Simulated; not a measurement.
# The cost of calculations on CH6FN3

CH6FN3 has 11 atoms, and is taken here as neutral and with spin multiplicity 1. A run at the CCSD(T)/def2-TZVPP level (239 basis functions) needed 95 s, on 4 threads of a virtual AMD Turin. Every run below took under five minutes.

Neighbour distances: C–N 1.29 to 1.37 Å, F–H 0.99 Å, N–H 1.01 Å. No bond of normal length joins CH5N3 and HF, which come within 1.52 Å. The geometry need not be a minimum. Single points, computed with an electronic-structure code. Each run used 4 threads of a virtual AMD Turin.

| Method | Basis | Energy (hartree) | Correlation energy (hartree) | HOMO–LUMO gap (eV) | Wall time | Notes |
| --- | --- | --- | --- | --- | --- | --- |
| BLYP-D4 | def2-TZVPP (239 functions) | −305.92218 | – | – | 1.3 s |  |
| PBE-D4 | def2-TZVPP (239 functions) | −305.65203 | – | – | 1.4 s |  |
| B97M-V | def2-TZVPP (239 functions) | −305.91415 | – | – | 3.7 s |  |
| r²SCAN-D4 | def2-TZVPP (239 functions) | −305.83040 | – | – | 2.1 s |  |
| HF | STO-3G (31 functions) | −300.05788 | – | – | 0.15 s |  |
| B3LYP-D4 | def2-TZVPP (239 functions) | −306.00003 | – | – | 1.6 s |  |
| PBE0-D4 | def2-TZVPP (239 functions) | −305.65827 | – | 7.83 | 2.1 s |  |
| ωB97M-V | def2-TZVPP (239 functions) | −305.87554 | – | – | 4.1 s |  |
| PBE-QIDH | def2-TZVPP (239 functions) | −305.61021 | – | – | 4.0 s | 5 frozen orbitals |
| MP2 | def2-QZVPP (465 functions) | −305.46419 | −1.14713 | – | 13 s | 5 frozen orbitals |
| RPA@PBE | def2-TZVPP (239 functions) | −305.89775 | −1.65119 | – | 3.8 s | 5 frozen orbitals |
| CCSD(T) | def2-TZVPP (239 functions) | −305.42967 | −1.12674 | – | 95 s | 5 frozen orbitals |

On like hardware and at like settings, PBE-QIDH/def2-TZVPP took about 2.9 times as long as PBE-D4/def2-TZVPP, RPA@PBE/def2-TZVPP about 2.8 times and CCSD(T)/def2-TZVPP about 70 times. No ratio to PBE-D4/def2-TZVPP is drawn for MP2/def2-QZVPP, since the runs differ in settings.

The CCSD(T)/def2-TZVPP run was launched with `dft run in.yaml --threads 4 --pin off --events-out ev --progress --plain --max-ram 9574MiB`.

Times are wall-clock times, each measured once on a host shared with other jobs, which makes it rough. The times of the program are those of a development build of December 2026. Unless noted, its times include a search for a lower state from other starts. The results hold for the settings shown, and need not be converged.
